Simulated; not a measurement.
# What HF and r²SCAN cost for BSiH3S

BSiH3S has 6 atoms, and is taken here as neutral and with spin multiplicity 1. A run at the r²SCAN-D4/def2-SVP level (65 basis functions) finished in 1.0 s, on 2 threads of an Arm Neoverse V1. Every run below took under ten seconds.

Neighbour distances: Si–S 2.03 Å, B–S 2.07 Å, B–H 1.18 to 1.21 Å. Single points, computed with an electronic-structure code. Hardware for each run: 2 threads of an Arm Neoverse V1.

| Method | Basis | Energy (hartree) | Wall time | Notes |
| --- | --- | --- | --- | --- |
| r²SCAN-D4 | def2-SVP (65 functions) | −714.00210 | 1.0 s | no search from other starts |
| HF | STO-3G (26 functions) | −704.85681 | 0.10 s |  |

No cost ratio is given, since the runs differ in settings.

The r²SCAN-D4/def2-SVP run was launched with `dft run input.yaml --threads 2 --pin off --max-ram 4350MiB --events-out events.jsonl --progress --plain --runs-dir runs`.

Each time is the wall time of a single run on a host shared with other jobs, which makes it rough. The times of the program are those of a development build of December 2026. Unless noted, its times include a search for a lower state from other starts. Results belong to these settings; their convergence is not shown here.
